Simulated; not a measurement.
# The cost of calculations on CH7AsInN

CH7AsInN has 11 atoms, and is taken here with a charge of +1 and with spin multiplicity 2. A run at the ωB97M-V/def2-TZVPP level (258 basis functions) took 45 s, on 4 threads of an Arm Neoverse V2. Every run below took under a minute.

Neighbour distances include: In–N 2.01 Å, In–C 2.15 Å, C–As 1.97 Å, In–H 1.71 Å. Single points with forces, computed with an electronic-structure code. Settings: unrestricted. Hardware for each run: 4 threads of an Arm Neoverse V2.

| Method | Basis | Energy (hartree) | Wall time | Notes |
| --- | --- | --- | --- | --- |
| r²SCAN50 | def2-TZVPD (247 functions) | −2522.67236 | 29 s | core potential |
| ωB97 | STO-3G (62 functions) | −7991.58657 | 4.8 s |  |
| ωB97M-V | def2-TZVPP (258 functions) | −2522.53605 | 45 s | core potential |

No ratio to r²SCAN50/def2-TZVPD is drawn for ωB97/STO-3G or ωB97M-V/def2-TZVPP, since the runs differ in settings.

The ωB97M-V/def2-TZVPP run was launched with `dft run in.yaml --threads 4 --pin off --events-out ev --progress --plain --max-ram 10444MiB`.

Times are wall-clock times, each measured once on a host shared with other jobs, which makes it rough. The program was a development build of December 2026, and later builds may differ in speed. Unless noted, its times include a search for a lower state from other starts. The results hold for the settings shown, and need not be converged.
